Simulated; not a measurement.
# The cost of calculations on AlSiH4OClF

AlSiH4OClF has 9 atoms, and is taken here with a charge of +1 and with spin multiplicity 1. A run at the CCSD(T)/def2-SVP level (102 basis functions) finished in 20 s, on 1 thread of an Intel Xeon at 2.5 GHz (Skylake/Cascade Lake).

Neighbour distances include: Al–Cl 2.07 Å, Al–Si 2.87 Å, Si–F 1.69 Å, Al–F 2.00 Å. Single points, computed with an electronic-structure code. Each run used 1 thread of an Intel Xeon at 2.5 GHz (Skylake/Cascade Lake).
- MP2 (def2-TZVPP, 244 functions; 17 frozen orbitals): 20 s; energy −1167.93041 hartree, correlation energy −0.86295 hartree
- CCSD(T) (def2-SVP, 102 functions; 17 frozen orbitals): 20 s; energy −1167.20543 hartree, correlation energy −0.71052 hartree

No cost ratio is given, since the runs differ in settings.

The CCSD(T)/def2-SVP run was launched with `dft run input.yaml --threads 1 --pin off --max-ram 2610MiB --events-out events.jsonl --progress --plain --runs-dir runs`.

Each time is the wall time of a single run on a host shared with other jobs, which makes it rough. The times of the program are those of a development build of December 2026. Unless noted, its times include a search for a lower state from other starts. Results belong to these settings; their convergence is not shown here.
